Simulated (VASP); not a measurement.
# Li2P: results and run times by method

The system is a crystal of composition Li2P. A run at the r²SCAN level (3 atoms, 19×19×19 k mesh) needed 63 min in VASP, with 1 MPI rank on an Intel Xeon.

Cell: 3 atoms, space group I4/mmm, edges of 4.695 Å, angles of 139.5°, 139.5° and 58.6°, 14.40 Å³ per atom. Single points with forces and stress, computed with VASP 6.6.1. Settings: no spin polarisation. Each one ran with 1 MPI rank on an Intel Xeon.
- PBE (plane waves to 750 eV with PAW (Li_sv, P); 4×4×4 mesh): 14 s; no gap, pressure −2.6 GPa, largest force 0.640 eV/Å
- RPBE (plane waves to 750 eV with PAW (Li_sv, P); 11×11×11 mesh): 1.8 min; no gap, pressure −0.6 GPa, largest force 0.657 eV/Å
- r²SCAN (plane waves to 830 eV with PAW (Li_sv, P); 19×19×19 mesh): 63 min; no gap, pressure −2.1 GPa, largest force 0.740 eV/Å

No ratio to PBE is drawn for r²SCAN, since the runs differ in settings. The forces show that the atoms are well away from equilibrium. The time of r²SCAN includes a first step with PBE, which took 12 min.

Each step of the r²SCAN run was launched with `mpirun -np 1 vasp_std > vasp.out`.

Times are wall-clock times, each measured once on a host shared with other jobs, which makes it rough. The 4×4×4 mesh is coarse, and a denser one would cost more. Results belong to these settings; their convergence is not shown here.
